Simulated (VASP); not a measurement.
# Timings for RuS2: PBE and r²SCAN

The system is a crystal of composition RuS2. A run at the r²SCAN level (3 atoms, 11×11×11 k mesh) finished in 5.0 min in VASP, with 1 MPI rank on an Intel Xeon Platinum 8259CL (Cascade Lake).

Starting cell: 3 atoms, space group I4/mmm, edges of 7.013 Å, angles of 156.3°, 156.3° and 33.8°, 18.58 Å³ per atom. Relaxation of cell and atoms, computed with VASP 6.6.1. Settings: plane waves to 600 eV with PAW (Ru_pv, S); a 22×22×22 k mesh; no spin polarisation. PBE took 2.5 h with 1 MPI rank on an Intel Xeon. Result: relaxed volume 18.68 Å³/atom, no gap.

Another cell: 3 atoms, space group I4/mmm, edges of 3.235, 3.235 and 6.125 Å, angles of 74.7°, 74.7° and 90°, 19.82 Å³ per atom. Single point with forces and stress, computed with VASP 6.6.1. Settings: plane waves to 520 eV with PAW (Ru_pv, S); an 11×11×11 k mesh; no spin polarisation. r²SCAN took 5.0 min with 1 MPI rank on an Intel Xeon Platinum 8259CL (Cascade Lake). Result: no gap, pressure −25.0 GPa, largest force 3.124 eV/Å.

The forces show that the atoms are well away from equilibrium. The time of r²SCAN includes a first step with PBE, which took 78 s.

Each step of the r²SCAN run was launched with `mpirun -np 1 vasp_std > vasp.out`.

Each time is the wall time of a single run on a shared host, where other jobs can slow it. Results belong to these settings; their convergence is not shown here.
